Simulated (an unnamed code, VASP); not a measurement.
HfNCl at 2 levels of theory: results, times and hardware

The system is a crystal of composition HfNCl with a charge of −1 per cell. A run at the PBE0 level (6 atoms, 3×3×1 k mesh) took 3.2 min in VASP, with 1 MPI rank on an Intel Xeon Platinum 8488C (Sapphire Rapids).

Starting cell: 6 atoms, space group Pmmn, edges of 4.049, 3.503 and 8.503 Å, angles of 90°, 20.10 Å³ per atom. Relaxation of cell and atoms, run with the unnamed code. Settings: plane waves to 420 eV with PAW; a 5×5×2 k mesh; no spin polarisation; PBE. Result: no gap.

The cell is the same as at the start above. Single point with forces, stress and fields on a grid, run with VASP 6.6.1. Settings: plane waves to 520 eV with PAW (Cl, Hf_pv, N); a 3×3×1 k mesh; no spin polarisation. PBE0 took 3.2 min with 1 MPI rank on an Intel Xeon Platinum 8488C (Sapphire Rapids). Result: no gap, largest force 1.117 eV/Å.

The forces show that the atoms are well away from equilibrium. The time of PBE0 includes a first step with PBE, which took 13 s.

Each step of the PBE0 run was launched with:
    mpirun -np 1 vasp_std > vasp.out

Times are wall-clock times, each measured once on a host shared with other jobs, which makes it rough. The 3×3×1 mesh is coarse, and a denser one would cost more. The results hold for the settings shown, and need not be converged.
